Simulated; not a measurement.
# What r²SCAN and CCSD(T) cost for CH6B2

CH6B2 (SMILES BBC) has 9 atoms, and is taken here as neutral and with spin multiplicity 3, which need not be its ground state. A run at the CCSD(T)/def2-TZVP level (129 basis functions) needed 84 s, on 1 thread of an Intel Xeon at 2.5 GHz (Skylake/Cascade Lake). Every run below took under five minutes.

Neighbour distances: B–C 1.55 Å, B–B 1.68 Å, C–H 1.10 Å, B–H 1.20 to 1.23 Å. Single point, computed with an electronic-structure code. Settings: def2-TZVP (129 functions); unrestricted. CCSD(T) (3 frozen orbitals) took 84 s on 1 thread of an Intel Xeon at 2.5 GHz (Skylake/Cascade Lake). Result: energy −91.05117 hartree, correlation energy −0.42280 hartree.

Another geometry was used too. Neighbour distances: B–C 1.58 Å, B–B 1.62 Å, C–H 1.09 Å, B–H 1.17 to 1.18 Å. Single point, computed with an electronic-structure code. Settings: def2-SVP (72 functions); unrestricted; no search from other starts. r²SCAN-D4 took 4.5 s on 1 thread of an Intel Xeon at 2.5 GHz (Skylake/Cascade Lake). Result: energy −91.07614 hartree.

The CCSD(T)/def2-TZVP run was launched with `dft run input.yaml --threads 1 --pin off --max-ram 2610MiB --events-out events.jsonl --progress --plain --runs-dir runs`.

Times are wall-clock times, each measured once on a shared host, where other jobs can slow it. The times of the program are those of a development build of December 2026. Unless noted, its times include a search for a lower state from other starts. Results belong to these settings; their convergence is not shown here.
